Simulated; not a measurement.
What PBE and PBE0 cost for CuPH3I

CuPH3I has 6 atoms, and is taken here as neutral and with spin multiplicity 3, which need not be its ground state. A run at the PBE0-D4/def2-TZVP level (150 basis functions) finished in 19 s, on 4 threads of an Intel Xeon Platinum 8259CL (Cascade Lake). Every run below took under a minute.

Neighbour distances: Cu–I 2.42 Å, Cu–P 2.21 Å, P–H 1.42 Å. Single points, run with an electronic-structure code. Settings: def2-TZVP (150 functions); unrestricted; no search from other starts; core potential. Each one ran with 4 threads of an Intel Xeon Platinum 8259CL (Cascade Lake).

Method     Energy (hartree)  Wall time  Notes
PBE-D4     −2280.90722       6.5 s      started from an earlier run
r²SCAN-D4  −2281.39537       12 s       started from an earlier run
PBE0-D4    −2280.94663       19 s

No ratio to PBE-D4 is drawn for r²SCAN-D4 or PBE0-D4, because of different settings or a start from an earlier run.

The PBE0-D4 run was launched with:
    dft run in.yaml --threads 4 --pin off --events-out ev --progress --plain --max-ram 3916MiB

Each time is the wall time of a single run on a shared host, where other jobs can slow it. The program was a development build of December 2026, and later builds may differ in speed. The results hold for the settings shown, and need not be converged.
